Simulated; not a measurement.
# AlSiH4OBr at 2 levels of theory: results, times and hardware

AlSiH4OBr (SMILES [SiH2]=[O+][AlH2-][Br]) has 8 atoms, and is taken here as neutral and with spin multiplicity 1. A run at the r²SCAN-D4/def2-SVP level (102 basis functions) needed 2.0 s, on 2 threads of an Arm Neoverse V1.

Neighbour distances include: Al–Br 2.28 Å, Si–O 1.53 Å, Al–O 1.89 Å, Si–H 1.45 Å. Single points, computed with an electronic-structure code. Each run used 2 threads of an Arm Neoverse V1.
- r²SCAN-D4 (def2-SVP, 102 functions; no search from other starts): 2.0 s; energy −3183.13661 hartree
- HF (STO-3G, 45 functions): 0.22 s; energy −3145.49892 hartree

No cost ratio is given, since the runs differ in settings.

The r²SCAN-D4/def2-SVP run was launched with `dft run input.yaml --threads 2 --pin off --max-ram 4350MiB --events-out events.jsonl --progress --plain --runs-dir runs`.

Each time is the wall time of a single run on a shared host, where other jobs can slow it. The times of the program are those of a development build of December 2026. Unless noted, its times include a search for a lower state from other starts. The results hold for the settings shown, and need not be converged.
